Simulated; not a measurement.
# C5H7AlClFO2: results and run times by method

C5H7AlClFO2 (SMILES CC1=CC(C)=[O+][Al-]([F])([Cl])[O]1) has 17 atoms, and is taken here as neutral and with spin multiplicity 1. A run at the CCSD(T)/def2-SVP level (183 basis functions) needed 2.0 min, on one NVIDIA H100 GPU and 4 threads of an AMD EPYC 7R13 (Zen 3). Every run below took under five minutes.

Neighbour distances include: Al–Cl 2.10 Å, Al–F 1.65 Å, Al–O 1.80 Å, C–O 1.28 Å. Single points, computed with an electronic-structure code. Each one ran with one NVIDIA H100 GPU and 4 threads of an AMD EPYC 7R13 (Zen 3).

| Method | Basis | Energy (hartree) | Correlation energy (hartree) | HOMO–LUMO gap (eV) | Dipole (D) | Wall time | Notes |
| --- | --- | --- | --- | --- | --- | --- | --- |
| BLYP-D4 | def2-TZVPP (430 functions) | −1148.06388 | – | 3.47 | – | 11 s |  |
| revPBE-D4 | def2-TZVPP (430 functions) | −1147.90824 | – | 3.50 | – | 13 s |  |
| B97M-V | def2-TZVPP (430 functions) | −1147.90571 | – | 3.98 | – | 11 s |  |
| r²SCAN-D4 | def2-TZVPP (430 functions) | −1147.87552 | – | 3.87 | 7.05 | 13 s | also forces |
| HSE06-D4 | def2-TZVPP (430 functions) | −1147.36901 | – | 4.71 | – | 13 s |  |
| PBE0-D4 | def2-TZVPP (430 functions) | −1147.40553 | – | 5.49 | – | 14 s |  |
| r²SCAN0-D4 | def2-TZVPP (430 functions) | −1147.81053 | – | 5.75 | – | 13 s |  |
| PBE-QIDH | def2-TZVPP (430 functions) | −1147.16090 | – | – | – | 15 s | 18 frozen orbitals |
| MP2 | def2-TZVPP (430 functions) | −1146.26395 | −1.77135 | – | – | 20 s | 18 frozen orbitals |
| RPA@PBE | def2-TZVPP (430 functions) | −1147.17458 | −2.79898 | – | – | 19 s | 18 frozen orbitals |
| CCSD(T) | def2-SVP (183 functions) | −1145.22527 | −1.49975 | – | – | 2.0 min | 18 frozen orbitals |

No ratio to BLYP-D4/def2-TZVPP is drawn for the higher levels, because of different settings or a GPU on a shared host.

The CCSD(T)/def2-SVP run was launched with `dft run in.yaml --threads 4 --pin off --events-out ev --progress --plain --max-ram 66560MiB --backend cuda --devices 0, --max-vram 37GiB`.

Times are wall-clock times, each measured once on a host shared with other jobs, which makes it rough. Other jobs may have used the GPU too. The times of the program are those of a development build of December 2026. Unless noted, its times include a search for a lower state from other starts. The results hold for the settings shown, and need not be converged.
